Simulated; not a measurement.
# What PBE and CCSD(T) cost for C2H5BN

C2H5BN has 9 atoms, and is taken here with a charge of −1 and with spin multiplicity 1. A run at the CCSD(T)/def2-TZVPPD level (233 basis functions) needed 10 min, on 2 threads of an Arm Neoverse V1.

Neighbour distances include: C–N 1.40 Å, C–C 1.33 Å, B–C 1.52 to 1.99 Å, N–H 1.01 to 1.02 Å. Single points, computed with an electronic-structure code. Settings: def2-TZVPPD (233 functions). Each one ran with 2 threads of an Arm Neoverse V1.

| Method | Energy (hartree) | Correlation energy (hartree) | HOMO–LUMO gap (eV) | Wall time | Notes |
| --- | --- | --- | --- | --- | --- |
| PBE-D4 | −158.60067 | – | – | 2.8 s |  |
| r²SCAN-D4 | −158.70810 | – | – | 6.0 s |  |
| B3LYP-D4 | −158.82621 | – | – | 3.9 s |  |
| PBE0-D4 | −158.60998 | – | 3.98 | 3.6 s |  |
| ωB97M-V | −158.72805 | – | – | 12 s |  |
| CCSD(T) | −158.45232 | −0.73578 | – | 10 min | 4 frozen orbitals |

At the same numerical settings on the same kind of machine, r²SCAN-D4 took about 2.2 times as long as PBE-D4, ωB97M-V about 4.4 times and CCSD(T) about 220 times.

The CCSD(T) run was launched with `dft run in.yaml --threads 2 --pin off --events-out ev --progress --plain --max-ram 4352MiB`.

Times are wall-clock times, each measured once on a host shared with other jobs, which makes it rough. The program was a development build of December 2026, and later builds may differ in speed. Unless noted, its times include a search for a lower state from other starts. Results belong to these settings; their convergence is not shown here.
